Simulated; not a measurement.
# Zr32N2O62: results and run times by method

The system is a supercell of composition Zr32N2O62 with a charge of −2 per cell. A run at the HSE06 level (96 atoms, 1×1×1 shifted k mesh) took 52 s, on one NVIDIA GB300 GPU and 8 threads of an Arm Neoverse V2. Every run below took under a minute.

Cell: 96 atoms, edges of 10.256, 10.423 and 10.590 Å, angles of 90°, 99.6° and 90°, 11.63 Å³ per atom. Single point with forces, populations and analysis of states, computed with an electronic-structure code. Settings: plane waves to 420 eV with PAW; a 1×1×1 shifted k mesh; no spin polarisation; symmetry off. HSE06 took 52 s on one NVIDIA GB300 GPU and 8 threads of an Arm Neoverse V2. Result: gap 4.13 eV, largest force 0.390 eV/Å.

Starting cell: 96 atoms, edges of 10.256, 10.423 and 10.590 Å, angles of 90°, 99.6° and 90°, 11.63 Å³ per atom. Its atoms' positions may differ from those above. Relaxation of the atoms, computed with an electronic-structure code. Further output: populations. Settings: plane waves to 420 eV with PAW; a 1×1×1 shifted k mesh; no spin polarisation; symmetry off. PBEsol took 9.4 s on one NVIDIA GB300 GPU and 8 threads of an Arm Neoverse V2. Result: gap 2.84 eV.

The HSE06 run was launched with `dft run in.yaml --threads 8 --pin off --max-ram 118750MiB --runs-dir r --events-out ev --progress --plain --backend cuda --devices 0,`.

Each time is the wall time of a single run on a shared host, where other jobs can slow it. Other jobs may have used the GPU too. The program was a development build of December 2026, and later builds may differ in speed. Gaps lie between the cell's highest filled and lowest empty level on the k mesh. The results hold for the settings shown, and need not be converged.
